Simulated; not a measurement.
# What HF and r²SCAN cost for SbN2H4OCl

SbN2H4OCl (SMILES [NH2][Sb]([Cl])[NH]O) has 9 atoms, and is taken here as neutral and with spin multiplicity 1. A run at the r²SCAN-D4/def2-SVP level (106 basis functions) needed 2.5 s, on 2 threads of an Arm Neoverse V2. Every run below took under ten seconds.

Neighbour distances include: Sb–Cl 2.38 Å, Sb–N 2.01 to 2.07 Å, N–O 1.43 Å, O–H 0.97 Å. Single points, computed with an electronic-structure code. Each one ran with 2 threads of an Arm Neoverse V2.

| Method | Basis | Energy (hartree) | HOMO–LUMO gap (eV) | Wall time | Notes |
| --- | --- | --- | --- | --- | --- |
| r²SCAN-D4 | def2-SVP (106 functions) | −887.24245 | 3.87 | 2.5 s | no search from other starts; core potential |
| HF | STO-3G (55 functions) | −6889.60970 | – | 0.46 s |  |

No cost ratio is given, since the runs differ in settings.

The r²SCAN-D4/def2-SVP run was launched with `dft run input.yaml --threads 2 --pin off --max-ram 4350MiB --events-out events.jsonl --progress --plain --runs-dir runs`.

Times are wall-clock times, each measured once on a shared host, where other jobs can slow it. The times of the program are those of a development build of December 2026. Unless noted, its times include a search for a lower state from other starts. The results hold for the settings shown, and need not be converged.
